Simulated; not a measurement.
# CH5AlCl2Si at 2 levels of theory: results, times and hardware

CH5AlCl2Si (SMILES C[SiH+][AlH-]([Cl])[Cl]) has 10 atoms, and is taken here as neutral and with spin multiplicity 1. A run at the r²SCAN-D4/def2-SVP level (111 basis functions) took 1.9 s, on 2 threads of an Arm Neoverse V2. Every run below took under ten seconds.

Neighbour distances include: Al–Cl 2.04 to 2.07 Å, Al–Si 2.52 Å, Si–C 1.91 Å, Si–H 1.49 Å. Single points, computed with an electronic-structure code. Hardware for each run: 2 threads of an Arm Neoverse V2.
- r²SCAN-D4 (def2-SVP, 111 functions; no search from other starts): 1.9 s; energy −1492.90409 hartree
- HF (STO-3G, 46 functions): 0.16 s; energy −1474.24697 hartree

No cost ratio is given, since the runs differ in settings.

The r²SCAN-D4/def2-SVP run was launched with `dft run input.yaml --threads 2 --pin off --max-ram 4350MiB --events-out events.jsonl --progress --plain --runs-dir runs`.

Times are wall-clock times, each measured once on a host shared with other jobs, which makes it rough. The program was a development build of December 2026, and later builds may differ in speed. Unless noted, its times include a search for a lower state from other starts. Results belong to these settings; their convergence is not shown here.
